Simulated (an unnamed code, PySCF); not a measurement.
# C6H5NS at 4 levels of theory: results, times and hardware

C6H5NS (SMILES Cc1ccsc1C#N) has 13 atoms, and is taken here as neutral and with spin multiplicity 1. A run at the CCSD(T)/def2-SVP level (141 basis functions) finished in 11 s in the unnamed code, on 4 threads of an Intel Xeon 6975P-C (Granite Rapids).

Neighbour distances: C–S 1.72 to 1.75 Å, C–N 1.16 Å, C–C 1.37 to 1.50 Å, C–H 1.09 to 1.10 Å. Single points, computed with the unnamed code. Each run used 4 threads of an Intel Xeon 6975P-C (Granite Rapids).
- MP2 (def2-TZVPP, 329 functions; 12 frozen orbitals): 7.2 s; energy −683.50521 hartree, correlation energy −1.31410 hartree
- CCSD(T) (def2-SVP, 141 functions; 12 frozen orbitals): 11 s; energy −682.89812 hartree, correlation energy −1.16545 hartree

No ratio is drawn from the two times, since the runs differ in settings.

Another geometry was used too. Neighbour distances: C–S 1.71 to 1.74 Å, C–N 1.15 Å, C–C 1.36 to 1.49 Å, C–H 1.07 to 1.09 Å. NMR calculation with field gradients, run with PySCF 2.14.0 (with in-house routines). Settings: def2-SVPD (207 functions); density fitting; B3LYP on 1 thread of an Arm Neoverse V1. Result: mean C shielding 85.1 ppm, mean H shielding 27.56 ppm, HOMO–LUMO gap 5.31 eV.

Neighbour distances: C–S 1.71 to 1.74 Å, C–N 1.15 Å, C–C 1.36 to 1.49 Å, C–H 1.07 to 1.09 Å. Single point, computed with the unnamed code. Settings: def2-SVP (141 functions); no search from other starts. r²SCAN-D4 took 1.4 s on 4 threads of an Intel Xeon 6975P-C (Granite Rapids). Result: energy −684.04201 hartree.

The CCSD(T)/def2-SVP run was launched with `dft run input.yaml --threads 4 --pin off --max-ram 7830MiB --events-out events.jsonl --progress --plain --runs-dir runs`.

Times are wall-clock times, each measured once on a host shared with other jobs, which makes it rough. The unnamed code was a development build of December 2026, and later builds may differ in speed. Unless noted, its times include a search for a lower state from other starts. The results hold for the settings shown, and need not be converged.
